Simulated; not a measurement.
CH5SiTe: results and run times by method

CH5SiTe (SMILES C[SiH]=[TeH+]) has 8 atoms, and is taken here with a charge of +1 and with spin multiplicity 1. A run at the CCSD(T)/def2-TZVP level (148 basis functions) took 25 s, on 2 threads of an Intel Xeon at 2.7 GHz. Every run below took under a minute.

Neighbour distances include: Si–Te 2.38 Å, Si–C 1.83 Å, Te–H 1.67 Å, Si–H 1.48 Å. Single points, run with an electronic-structure code. Settings: core potential. Hardware for each run: 2 threads of an Intel Xeon at 2.7 GHz.

Method   Basis                       Energy (hartree)  Correlation energy (hartree)  HOMO–LUMO gap (eV)  Wall time  Notes
PBE0     def2-TZVPD (184 functions)  −598.22945        –                             4.76                6.6 s      also forces
CCSD(T)  def2-TZVP (148 functions)   −597.25704        −0.76216                      –                   25 s       10 frozen orbitals

No cost ratio is given, since the runs differ in settings.

Another geometry was used too. Neighbour distances include: Si–Te 2.46 Å, Si–C 1.88 Å, Te–H 1.63 Å, Si–H 1.46 Å. Single point, run with an electronic-structure code. Settings: def2-SVP (83 functions); no search from other starts; core potential. r²SCAN-D4 took 1.1 s on 2 threads of an Intel Xeon at 2.7 GHz. Result: energy −598.28207 hartree.

The CCSD(T)/def2-TZVP run was launched with:
    dft run input.yaml --threads 2 --pin off --max-ram 4350MiB --events-out events.jsonl --progress --plain --runs-dir runs

Each time is the wall time of a single run on a shared host, where other jobs can slow it. The times of the program are those of a development build of December 2026. Unless noted, its times include a search for a lower state from other starts. Results belong to these settings; their convergence is not shown here.
